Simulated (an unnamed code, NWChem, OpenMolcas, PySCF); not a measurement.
# Timings for AlNH4O2: PBE, CCSD(T) and more

AlNH4O2 (SMILES [NH2][Al]([OH])[OH]) has 8 atoms, and is taken here as neutral and with spin multiplicity 1. A run at the CCSD(T)/def2-TZVPP level (191 basis functions) finished in 19 s in the unnamed code, on 8 threads of an Arm Neoverse V1.

Neighbour distances: Al–O 1.69 Å, Al–N 1.76 Å, O–H 0.95 to 0.96 Å, N–H 1.01 Å. The geometry need not be a minimum. Single points, computed with the unnamed code.

| Method | Basis | Energy (hartree) | Correlation energy (hartree) | HOMO–LUMO gap (eV) | Wall time | Hardware | Notes |
| --- | --- | --- | --- | --- | --- | --- | --- |
| BLYP-D4 | def2-TZVPP (191 functions) | −450.27561 | – | – | 0.70 s | 8 threads, Arm Neoverse V1 |  |
| PBE-D4 | def2-TZVPP (191 functions) | −449.93868 | – | – | 0.70 s | 8 threads, Arm Neoverse V1 |  |
| B97M-V | def2-TZVPP (191 functions) | −450.18495 | – | – | 2.7 s | 8 threads, Arm Neoverse V1 |  |
| r²SCAN-D4 | def2-TZVPP (191 functions) | −450.17437 | – | – | 1.6 s | 8 threads, Arm Neoverse V1 |  |
| B3LYP-D4 | def2-TZVPP (191 functions) | −450.33726 | – | – | 0.95 s | 8 threads, Arm Neoverse V1 |  |
| PBE0-D4 | def2-TZVPP (191 functions) | −449.96363 | – | 7.18 | 0.95 s | 8 threads, Arm Neoverse V1 |  |
| ωB97M-V | def2-TZVPP (191 functions) | −450.22243 | – | – | 2.6 s | 8 threads, Arm Neoverse V1 |  |
| PBE-QIDH | def2-TZVPP (191 functions) | −449.85080 | – | – | 1.7 s | 8 threads, Arm Neoverse V1 | 8 frozen orbitals |
| MP2 | def2-QZVPP (361 functions) | −449.55098 | −0.83913 | – | 4.9 s | 8 threads, Arm Neoverse V1 | 8 frozen orbitals |
| RPA@PBE | def2-TZVPP (191 functions) | −449.84899 | −1.19883 | – | 1.8 s | 8 threads, Arm Neoverse V1 | 8 frozen orbitals |
| CCSD(T) | def2-TZVPP (191 functions) | −449.51117 | −0.81762 | – | 19 s | 8 threads, Arm Neoverse V1 | 8 frozen orbitals |
| CCSD(T) | def2-TZVPP (191 functions) | −449.51117 | −0.81762 | – | 13 s | 1 × NVIDIA H100 + 2 threads, AMD EPYC 7R13 (Zen 3) | 8 frozen orbitals |

At the same numerical settings on the same kind of machine, PBE-QIDH/def2-TZVPP took about 0.62 times as long as B97M-V/def2-TZVPP, RPA@PBE/def2-TZVPP about 0.68 times and CCSD(T)/def2-TZVPP (CPU) about 7.0 times. A ratio under one can come from fewer iterations or a quieter host. No ratio to B97M-V/def2-TZVPP is drawn for some of the others, because of different hardware or settings or a very short run. A busy host probably lengthened the run of CCSD(T)/def2-TZVPP (GPU).

Neighbour distances: Al–O 1.69 Å, Al–N 1.76 Å, O–H 0.95 to 0.96 Å, N–H 1.01 Å. Single points, run with PySCF 2.14.0. Settings: 6-311+G** (120 functions). Hardware for each run: 1 thread of an Intel Xeon at 2.7 GHz.

| Method | Energy (hartree) | Correlation energy (hartree) | HOMO–LUMO gap (eV) | Dipole (D) | Notes |
| --- | --- | --- | --- | --- | --- |
| PBE | −449.89845 | – | 4.61 | 1.76 |  |
| r²SCAN | −450.13581 | – | 5.47 | 1.80 |  |
| B3LYP | −450.29300 | – | 6.23 | 1.82 |  |
| CCSD(T) | −449.34731 | −0.69503 | – | – | 8 frozen orbitals |

The geometry is the same as just above. Single points, run with OpenMolcas 26.06. Settings: 6-311+G** (120 functions). Each one ran with 1 thread of an Intel Xeon 6975P-C (Granite Rapids).

| Method | Energy (hartree) | Correlation energy (hartree) | HOMO–LUMO gap (eV) | Dipole (D) | Notes |
| --- | --- | --- | --- | --- | --- |
| PBE | −449.89845 | – | 4.61 | 1.76 | also forces |
| r²SCAN | −450.13582 | – | 5.47 | 1.80 | also forces |
| HF | −448.65227 | – | 12.13 | 1.94 | also forces |
| PBE0 | −449.92234 | – | 6.77 | 1.82 | also forces |
| B2PLYP | −449.97983 | – | – | – | 8 frozen orbitals |
| MP2 | −449.31275 | −0.66047 | – | – | 8 frozen orbitals |
| CCSD(T) | −449.34731 | −0.69503 | – | – | 8 frozen orbitals; Cholesky decomposition |

The geometry is the same as just above. Single points with forces, run with NWChem 7.3.0. Settings: 6-311+G** (120 functions). Each one ran with 1 thread of an Intel Xeon Platinum 8581C (Emerald Rapids).

| Method | Energy (hartree) | Correlation energy (hartree) | HOMO–LUMO gap (eV) | Dipole (D) | Notes |
| --- | --- | --- | --- | --- | --- |
| PBE | −449.89845 | – | 4.61 | 1.76 |  |
| HF | −448.65227 | – | 12.13 | 1.94 |  |
| B3LYP | −450.29300 | – | 6.23 | 1.82 |  |
| MP2 | −449.31275 | −0.66047 | – | – | 8 frozen orbitals |

With matching settings and hardware, B3LYP took about as long as PBE. No ratio to PBE is drawn for MP2, since the runs differ in settings.

The CCSD(T)/def2-TZVPP (CPU) run was launched with `dft run in.yaml --threads 8 --pin off --events-out ev --progress --plain --max-ram 19148MiB`.

Times are wall-clock times, each measured once on a host shared with other jobs, which makes it rough. Other jobs may have used the GPU too. The times of the unnamed code are those of a development build of December 2026. Unless noted, its times include a search for a lower state from other starts. The results hold for the settings shown, and need not be converged.
